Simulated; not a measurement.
# Timings for C5H6F2O2: r²SCAN, CCSD(T) and more

C5H6F2O2 (SMILES O=C(F)CCCC(=O)F) has 15 atoms, and is taken here as neutral and with spin multiplicity 1. A run at the CCSD(T)/def2-SVP level (156 basis functions) finished in 73 s, on 4 threads of an Arm Neoverse V1. Every run below took under five minutes.

Neighbour distances: C–F 1.35 Å, C–O 1.19 Å, C–C 1.50 to 1.53 Å, C–H 1.10 Å. Single points, computed with an electronic-structure code. Hardware for each run: 4 threads of an Arm Neoverse V1.
- MP2 (def2-TZVPP, 363 functions; 9 frozen orbitals): 12 s; energy −543.46284 hartree, correlation energy −1.76497 hartree
- CCSD(T) (def2-SVP, 156 functions; 9 frozen orbitals): 73 s; energy −542.53729 hartree, correlation energy −1.48698 hartree

No cost ratio is given, since the runs differ in settings.

Another geometry was used too. Neighbour distances: C–F 1.37 Å, C–O 1.18 Å, C–C 1.49 to 1.53 Å, C–H 1.09 Å. Single point, run with an electronic-structure code. Settings: def2-SVP (156 functions); no search from other starts. r²SCAN-D4 took 2.2 s on 4 threads of an Arm Neoverse V1. Result: energy −543.63077 hartree.

The CCSD(T)/def2-SVP run was launched with `dft run input.yaml --threads 4 --pin off --max-ram 7830MiB --events-out events.jsonl --progress --plain --runs-dir runs`.

Each time is the wall time of a single run on a host shared with other jobs, which makes it rough. The program was a development build of December 2026, and later builds may differ in speed. Unless noted, its times include a search for a lower state from other starts. The results hold for the settings shown, and need not be converged.
